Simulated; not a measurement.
How long does r²SCAN take for C5H11Na?

C5H11Na (SMILES CCC[CH](C)[Na]) has 17 atoms, and is taken here as neutral and with spin multiplicity 1. A run at the r²SCAN-D4/def2-SVP level (140 basis functions) took 3.3 s, on 2 threads of an Arm Neoverse V2. Every run below took under ten seconds.

Neighbour distances: Na–C 2.34 Å, C–C 1.52 to 1.53 Å, C–H 1.09 to 1.10 Å. Single points, computed with an electronic-structure code. Each run used 2 threads of an Arm Neoverse V2.

Method     Basis                     Energy (hartree)  Wall time  Notes
r²SCAN-D4  def2-SVP (140 functions)  −359.04283        3.3 s      no search from other starts
HF         STO-3G (45 functions)     −353.24721        0.20 s

No cost ratio is given, since the runs differ in settings.

The r²SCAN-D4/def2-SVP run was launched with:
    dft run input.yaml --threads 2 --pin off --max-ram 4350MiB --events-out events.jsonl --progress --plain --runs-dir runs

Each time is the wall time of a single run on a shared host, where other jobs can slow it. The program was a development build of December 2026, and later builds may differ in speed. Unless noted, its times include a search for a lower state from other starts. Results belong to these settings; their convergence is not shown here.
